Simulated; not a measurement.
# CH3OSe: results and run times by method

CH3OSe (SMILES C[Se][O-]) has 6 atoms, and is taken here with a charge of −1 and with spin multiplicity 1. A run at the CCSD(T)/def2-TZVPPD level (185 basis functions) needed 25 s, on 2 threads of an Intel Xeon 6975P-C (Granite Rapids). Every run below took under a minute.

Neighbour distances: Se–O 1.72 Å, C–Se 1.97 Å, C–H 1.09 to 1.10 Å. Single points, run with an electronic-structure code. Settings: def2-TZVPPD (185 functions). Hardware for each run: 2 threads of an Intel Xeon 6975P-C (Granite Rapids).
- PBE-D4: 1.6 s; energy −2516.25025 hartree
- r²SCAN-D4: 2.0 s; energy −2516.66058 hartree
- B3LYP-D4: 2.0 s; energy −2516.78171 hartree
- PBE0-D4: 1.6 s; energy −2516.32073 hartree, HOMO–LUMO gap 3.02 eV
- ωB97M-V: 4.8 s; energy −2516.55055 hartree
- CCSD(T) (11 frozen orbitals): 25 s; energy −2515.08653 hartree, correlation energy −0.76033 hartree

At the same numerical settings on the same kind of machine, r²SCAN-D4 took about 1.3 times as long as PBE-D4, ωB97M-V about 3.1 times and CCSD(T) about 16 times. The highest filled level lies above zero in at least one run, where the extra charge is then held only by the finite basis.

The CCSD(T) run was launched with `dft run in.yaml --threads 2 --pin off --events-out ev --progress --plain --max-ram 4352MiB`.

Each time is the wall time of a single run on a shared host, where other jobs can slow it. The program was a development build of December 2026, and later builds may differ in speed. Unless noted, its times include a search for a lower state from other starts. Results belong to these settings; their convergence is not shown here.
